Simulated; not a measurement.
# H3OCl: results and run times by method

The system is a crystal of composition H3OCl. A relaxation of cell and atoms at the r²SCAN+rVV10 level (10 atoms, 8×8×8 k mesh) needed 66 s, on 4 threads of an Arm Neoverse V1. Every run below took under five minutes.

Starting cell: 10 atoms, space group Imma, edges of 6.987 Å, angles of 148.8°, 45.7° and 147.4°, 9.47 Å³ per atom. Relaxation of cell and atoms, computed with an electronic-structure code. Settings: plane waves to 500 eV with PAW; an 8×8×8 k mesh; no spin polarisation. r²SCAN+rVV10 took 66 s on 4 threads of an Arm Neoverse V1. Result: relaxed volume 8.72 Å³/atom, gap 2.28 eV.

Starting cell: 10 atoms, space group Imma, edges of 5.799 Å, angles of 120.1°, 90.1° and 119.9°, 13.80 Å³ per atom. Relaxation of cell and atoms, run with an electronic-structure code. Further output: fields on a grid. Settings: plane waves to 420 eV with PAW; a 6×6×6 k mesh; no spin polarisation. PBEsol took 79 s on 4 threads of an Arm Neoverse V1. Result: relaxed volume 9.47 Å³/atom, gap 1.64 eV.

The r²SCAN+rVV10 run was launched with `dft run input.yaml --threads 4 --pin off --max-ram 4608MiB --backend cpu --events-out ev --progress --plain --runs-dir out`.

Times are wall-clock times, each measured once on a host shared with other jobs, which makes it rough. The program was a development build of December 2026, and later builds may differ in speed. Gaps are read on the k mesh, which can miss the band edges. The results hold for the settings shown, and need not be converged.
